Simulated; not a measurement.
How long does CCSD(T) take for C3H3AlO?

C3H3AlO has 8 atoms, and is taken here as neutral and with spin multiplicity 1. A run at the CCSD(T)/def2-SVP level (89 basis functions) finished in 14 s, on 1 thread of an Intel Xeon at 2.5 GHz (Skylake/Cascade Lake). Every run below took under a minute.

Neighbour distances: Al–O 1.73 Å, C–O 1.36 Å, C–C 1.32 to 1.33 Å, C–H 1.11 Å. Single points, run with an electronic-structure code. Each run used 1 thread of an Intel Xeon at 2.5 GHz (Skylake/Cascade Lake).

Method   Basis                       Energy (hartree)  Correlation energy (hartree)  HOMO–LUMO gap (eV)  Dipole (D)  Wall time  Notes
PBE0     def2-TZVPD (221 functions)  −433.48039        –                             5.34                0.25        24 s       also forces
MP2      def2-TZVPP (208 functions)  −432.93043        −0.75427                      –                   –           17 s       9 frozen orbitals
CCSD(T)  def2-SVP (89 functions)     −432.54646        −0.67511                      –                   –           14 s       9 frozen orbitals

No ratio to PBE0/def2-TZVPD is drawn for MP2/def2-TZVPP or CCSD(T)/def2-SVP, since the runs differ in settings.

Another geometry was used too. Neighbour distances: Al–O 1.65 Å, C–O 1.36 Å, C–C 1.30 Å, C–H 1.08 Å. Single point, run with an electronic-structure code. Settings: def2-SVP (89 functions); no search from other starts. r²SCAN-D4 took 4.2 s on 1 thread of an Intel Xeon at 2.5 GHz (Skylake/Cascade Lake). Result: energy −433.37543 hartree.

The CCSD(T)/def2-SVP run was launched with:
    dft run input.yaml --threads 1 --pin off --max-ram 2610MiB --events-out events.jsonl --progress --plain --runs-dir runs

Each time is the wall time of a single run on a host shared with other jobs, which makes it rough. The times of the program are those of a development build of December 2026. Unless noted, its times include a search for a lower state from other starts. The results hold for the settings shown, and need not be converged.
